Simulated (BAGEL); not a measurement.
# Timings for BSiNH5Cl: HF, B3LYP and more

BSiNH5Cl (SMILES BN[SiH2]Cl) has 9 atoms, and is taken here as neutral and with spin multiplicity 1. A run at the B3LYP/def2-SVP level (89 basis functions) needed 7.8 s in BAGEL, on 1 thread of an Arm Neoverse V1. Every run below took under ten seconds.

Neighbour distances include: Si–Cl 2.06 Å, Si–N 1.73 Å, B–N 1.40 Å, Si–H 1.47 to 1.48 Å. Single points, run with BAGEL 1.2.2. Settings: def2-SVP (89 functions); density fitting with qzvpp-jkfit. Each run used 1 thread of an Arm Neoverse V1.
- HF: 1.4 s; energy −830.29159 hartree, HOMO–LUMO gap 15.44 eV, dipole 1.63 D
- B3LYP: 7.8 s; energy −832.14261 hartree, HOMO–LUMO gap 8.04 eV, dipole 1.50 D
- PBE0: 8.7 s; energy −831.72495 hartree, HOMO–LUMO gap 8.51 eV, dipole 1.54 D

No ratio to HF is drawn for B3LYP or PBE0, because of a very short run.

The B3LYP run was launched with `BAGEL_NUM_THREADS=1 BAGEL input.json > input.out`.

Each time is the wall time of a single run on a shared host, where other jobs can slow it. Results belong to these settings; their convergence is not shown here.
